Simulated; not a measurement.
# YB16N18 at 2 levels of theory: results, times and hardware

The system is a supercell of composition YB16N18 with a charge of −3 per cell. A run at the PBE0 level (35 atoms, 1×1×1 k mesh) took 3.5 s, on 8 threads of an AMD EPYC 9R45 (Zen 5). Every run below took under a minute.

Starting cell: 35 atoms, edges of 7.465, 7.465 and 6.495 Å, angles of 90°, 90° and 120°, 8.96 Å³ per atom. Relaxation of the atoms, computed with an electronic-structure code. Settings: plane waves to 420 eV with PAW (an earlier set); a 1×1×1 k mesh; no spin polarisation. PBE took 14 s on 8 threads of an AMD EPYC 9R45 (Zen 5). Result: gap 1.02 eV.

Cell: 35 atoms, edges of 7.465, 7.465 and 6.495 Å, angles of 90°, 90° and 120°, 8.96 Å³ per atom. Its atoms' positions may differ from those above. Single point with forces, run with an electronic-structure code. Settings: plane waves to 420 eV with PAW (an earlier set); a 1×1×1 k mesh; no spin polarisation. PBE0 took 3.5 s on 8 threads of an AMD EPYC 9R45 (Zen 5). Result: gap 2.51 eV, largest force 0.364 eV/Å.

At one k point in this cell, the results of PBE0 may be off.

The PBE0 run was launched with `dft run input.yaml --threads 8 --pin off --max-ram 18841MiB --backend cpu --events-out ev --progress --plain --runs-dir out`.

Times are wall-clock times, each measured once on a shared host, where other jobs can slow it. The times of the program are those of a development build of December 2026. Gaps lie between the cell's highest filled and lowest empty level on the k mesh. The 1×1×1 mesh is coarse, and a denser one would cost more. Results belong to these settings; their convergence is not shown here.
